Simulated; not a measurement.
# C4H6B2O at 2 levels of theory: results, times and hardware

C4H6B2O (SMILES BC1=C(O)BC=C1) has 13 atoms, and is taken here as neutral and with spin multiplicity 1. A run at the r²SCAN-D4/def2-SVP level (128 basis functions) needed 1.3 s, on 2 threads of an Intel Xeon 6975P-C (Granite Rapids). Every run below took under ten seconds.

Neighbour distances include: C–O 1.34 Å, C–C 1.35 to 1.49 Å, B–C 1.52 to 1.61 Å, O–H 0.97 Å. Single points, computed with an electronic-structure code. Hardware for each run: 2 threads of an Intel Xeon 6975P-C (Granite Rapids).

| Method | Basis | Energy (hartree) | HOMO–LUMO gap (eV) | Wall time | Notes |
| --- | --- | --- | --- | --- | --- |
| r²SCAN-D4 | def2-SVP (128 functions) | −280.50400 | 1.44 | 1.3 s | no search from other starts |
| HF | STO-3G (41 functions) | −275.61771 | – | 0.18 s |  |

No ratio is drawn from the two times, since the runs differ in settings.

The r²SCAN-D4/def2-SVP run was launched with `dft run input.yaml --threads 2 --pin off --max-ram 5220MiB --events-out events.jsonl --progress --plain --runs-dir runs`.

Times are wall-clock times, each measured once on a host shared with other jobs, which makes it rough. The times of the program are those of a development build of December 2026. Unless noted, its times include a search for a lower state from other starts. Results belong to these settings; their convergence is not shown here.
